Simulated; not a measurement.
LaPtSi at 2 levels of theory: results, times and hardware

The system is a periodic cell of composition LaPtSi. A run at the r²SCAN level (30 atoms, 3×3×3 k mesh) needed 15 s, on 8 threads of an Intel Xeon 6975P-C (Granite Rapids). Every run below took under a minute.

Cell: 30 atoms, space group I4_1md, edges of 9.462, 9.462 and 9.855 Å, angles of 118.7°, 118.7° and 90°, 21.59 Å³ per atom. Single point with forces and stress, run with an electronic-structure code. Settings: plane waves to 420 eV with PAW; a 3×3×3 k mesh; no spin polarisation. PBEsol took 13 s on 8 threads of an Arm Neoverse V2. Result: no gap, pressure 0.0 GPa, largest force 0.030 eV/Å.

Another cell: 30 atoms, space group I4_1md, edges of 9.560, 9.560 and 9.949 Å, angles of 118.7°, 118.7° and 90°, 22.24 Å³ per atom. Single point with forces, stress and fields on a grid, computed with an electronic-structure code. Settings: plane waves to 500 eV with PAW; a 3×3×3 k mesh; no spin polarisation. r²SCAN took 15 s on 8 threads of an Intel Xeon 6975P-C (Granite Rapids). Result: no gap, pressure 0.0 GPa, largest force 0.032 eV/Å.

The r²SCAN run was launched with:
    dft run input.yaml --threads 8 --pin off --max-ram 14336MiB --backend cpu --events-out ev --progress --plain --runs-dir out

Times are wall-clock times, each measured once on a shared host, where other jobs can slow it. The times of the program are those of a development build of December 2026. Results belong to these settings; their convergence is not shown here.
